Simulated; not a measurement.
# What PBE and CCSD(T) cost for SiOCl2

SiOCl2 has 4 atoms, and is taken here as neutral and with spin multiplicity 1. A run at the CCSD(T)/def2-TZVPP level (157 basis functions) took 24 s, on 2 threads of an Arm Neoverse V2. Every run below took under a minute.

Neighbour distances: Cl–Cl 2.01 Å, Si–O 1.51 Å. No bond of normal length joins SiO and Cl2, which come within 2.95 Å. Single points, run with an electronic-structure code. Settings: def2-TZVPP (157 functions). Each one ran with 2 threads of an Arm Neoverse V2.

| Method | Energy (hartree) | Correlation energy (hartree) | HOMO–LUMO gap (eV) | Wall time | Notes |
| --- | --- | --- | --- | --- | --- |
| PBE-D4 | −1284.57437 | – | – | 1.4 s |  |
| r²SCAN-D4 | −1285.03108 | – | – | 3.1 s |  |
| B3LYP-D4 | −1285.21461 | – | – | 2.1 s |  |
| PBE0-D4 | −1284.65281 | – | 5.57 | 2.2 s |  |
| ωB97M-V | −1285.08238 | – | – | 6.0 s |  |
| CCSD(T) | −1283.60820 | −0.79305 | – | 24 s | 16 frozen orbitals |

On like hardware and at like settings, r²SCAN-D4 took about 2.3 times as long as PBE-D4, ωB97M-V about 4.5 times and CCSD(T) about 18 times.

The CCSD(T) run was launched with `dft run in.yaml --threads 2 --pin off --events-out ev --progress --plain --max-ram 4352MiB`.

Each time is the wall time of a single run on a host shared with other jobs, which makes it rough. The program was a development build of December 2026, and later builds may differ in speed. Unless noted, its times include a search for a lower state from other starts. The results hold for the settings shown, and need not be converged.
